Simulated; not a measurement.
# How long does HSE06 take for MgGa15N15?

The system is a supercell of composition MgGa15N15. A run at the HSE06 level (31 atoms, 1×1×1 shifted k mesh) took 21 s, on one NVIDIA H100 GPU and 2 threads of an AMD EPYC 7R13 (Zen 3), building on an earlier run.

Cell: 31 atoms, edges of 6.437, 6.437 and 10.487 Å, angles of 90°, 90° and 120°, 12.14 Å³ per atom. Single points with forces, computed with an electronic-structure code. Settings: a 1×1×1 shifted k mesh; no spin polarisation. Each one ran with one NVIDIA H100 GPU and 2 threads of an AMD EPYC 7R13 (Zen 3).
- PBE (plane waves to 550 eV with PAW (an earlier set)): 14 s; gap 2.57 eV, largest force 0.029 eV/Å
- r²SCAN (plane waves to 500 eV with PAW (an earlier set)): 7.9 s; gap 2.88 eV, largest force 0.248 eV/Å
- HSE06 (plane waves to 420 eV with PAW (an earlier set); started from an earlier run; also populations and analysis of states): 21 s; gap 3.61 eV, largest force 0.351 eV/Å

No ratio to PBE is drawn for r²SCAN or HSE06, since the runs differ in settings. At one k point in this cell, the results of HSE06 may be off.

Each time is the wall time of a single run on a shared host, where other jobs can slow it. Other jobs may have used the GPU too. The program was a development build of December 2026, and later builds may differ in speed. Gaps lie between the cell's highest filled and lowest empty level on the k mesh. The 1×1×1 mesh is coarse, and a denser one would cost more. Results belong to these settings; their convergence is not shown here.
